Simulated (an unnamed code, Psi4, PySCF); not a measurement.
# Timings for C3H2N: CCSD(T) and more

C3H2N (SMILES C#CC#[NH+]) has 6 atoms, and is taken here with a charge of +1 and with spin multiplicity 1. A run at the CCSD(T)/def2-TZVPP level (152 basis functions) finished in 11 s in the unnamed code, on 1 thread of an Intel Xeon Platinum 8259CL (Cascade Lake).

Neighbour distances: C–N 1.16 Å, C–C 1.22 to 1.35 Å, N–H 1.02 Å, C–H 1.08 Å. Single points, computed with the unnamed code. Each one ran with 1 thread of an Intel Xeon Platinum 8259CL (Cascade Lake).
- PBE0 (def2-TZVPD, 166 functions; also forces): 4.5 s; energy −169.72683 hartree, HOMO–LUMO gap 6.83 eV
- CCSD(T) (def2-TZVPP, 152 functions; 4 frozen orbitals): 11 s; energy −169.57823 hartree, correlation energy −0.67093 hartree

No ratio is drawn from the two times, since the runs differ in settings.

Another geometry was used too. Neighbour distances: C–N 1.22 Å, C–C 1.23 to 1.32 Å, N–H 1.01 Å, C–H 1.05 Å. Single points, computed with Psi4 1.11. Settings: aug-cc-pVDZ (110 functions). Each one ran with 1 thread of an Intel Xeon 6975P-C (Granite Rapids).
- BLYP: energy −169.82334 hartree, HOMO–LUMO gap 3.18 eV
- TPSS (also forces): energy −169.89925 hartree, HOMO–LUMO gap 3.32 eV

Another geometry was used too. Neighbour distances: C–N 1.14 Å, C–C 1.20 to 1.34 Å, N–H 1.01 Å, C–H 1.07 Å. NMR calculations, computed with PySCF 2.14.0 (with in-house routines). Settings: pcSseg-2 (172 functions); density fitting. Each one ran with 1 thread of an Arm Neoverse N1.
- KT3: mean C shielding 107.5 ppm, mean H shielding 26.97 ppm, HOMO–LUMO gap 4.89 eV
- B97-2: mean C shielding 100.4 ppm, mean H shielding 27.02 ppm, HOMO–LUMO gap 6.65 eV

The CCSD(T)/def2-TZVPP run was launched with `dft run input.yaml --threads 1 --pin off --max-ram 2610MiB --events-out events.jsonl --progress --plain --runs-dir runs`.

Each time is the wall time of a single run on a shared host, where other jobs can slow it. The unnamed code was a development build of December 2026, and later builds may differ in speed. Unless noted, its times include a search for a lower state from other starts. The results hold for the settings shown, and need not be converged.
